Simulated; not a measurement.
# TaOs at 2 levels of theory: results, times and hardware

The system is a crystal of composition TaOs. A relaxation of cell and atoms at the r²SCAN level (2 atoms, 6×6×6 k mesh) needed 13 s, on 1 thread of an Arm Neoverse V2. Every run below took under a minute.

Starting cell: 2 atoms, space group P4/mmm, edges of 3.030, 3.030 and 3.379 Å, angles of 90°, 15.51 Å³ per atom. Relaxation of cell and atoms, computed with an electronic-structure code. Settings: plane waves to 500 eV with PAW; a 6×6×6 k mesh; no spin polarisation. r²SCAN took 13 s on 1 thread of an Arm Neoverse V2. Result: relaxed volume 15.97 Å³/atom, no gap.

Starting cell: 2 atoms, space group P4/mmm, edges of 3.023, 3.023 and 3.454 Å, angles of 90°, 15.78 Å³ per atom. Relaxation of cell and atoms, run with an electronic-structure code. Further output: fields on a grid. Settings: plane waves to 420 eV with PAW; a 14×14×12 k mesh; no spin polarisation. PBEsol took 48 s on 1 thread of an Intel Xeon Platinum 8259CL (Cascade Lake). Result: relaxed volume 15.78 Å³/atom, no gap.

The r²SCAN run was launched with `dft run input.yaml --threads 1 --pin off --max-ram 2560MiB --backend cpu --events-out ev --progress --plain --runs-dir out`.

Times are wall-clock times, each measured once on a host shared with other jobs, which makes it rough. The times of the program are those of a development build of December 2026. The results hold for the settings shown, and need not be converged.
